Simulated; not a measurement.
The cost of calculations on Al6Sn

Al6Sn has 7 atoms, and is taken here with a charge of −1 and with spin multiplicity 2. A run at the PBE0-D4/def2-TZVPD level (314 basis functions) needed 24 s, on 4 threads of an Intel Xeon 6975P-C (Granite Rapids). Every run below took under a minute.

Neighbour distances: Al–Sn 2.79 Å, Al–Al 2.58 to 2.84 Å. Single points, computed with an electronic-structure code. Settings: def2-TZVPD (314 functions); unrestricted; no search from other starts; core potential. Each run used 4 threads of an Intel Xeon 6975P-C (Granite Rapids).

Method      Energy (hartree)  Wall time  Notes
PBE-D4      −1668.30376       16 s       started from an earlier run
PBE0-D4     −1668.41859       24 s
r²SCANh-D4  −1668.97584       26 s       started from an earlier run

No ratio to PBE-D4 is drawn for PBE0-D4 or r²SCANh-D4, because of different settings or a start from an earlier run. ⟨S²⟩ of the unrestricted determinant reaches 1.02, against 0.75 for a pure spin state.

The PBE0-D4 run was launched with:
    dft run in.yaml --threads 4 --pin off --events-out ev --progress --plain --max-ram 4787MiB

Times are wall-clock times, each measured once on a shared host, where other jobs can slow it. The program was a development build of December 2026, and later builds may differ in speed. The results hold for the settings shown, and need not be converged.
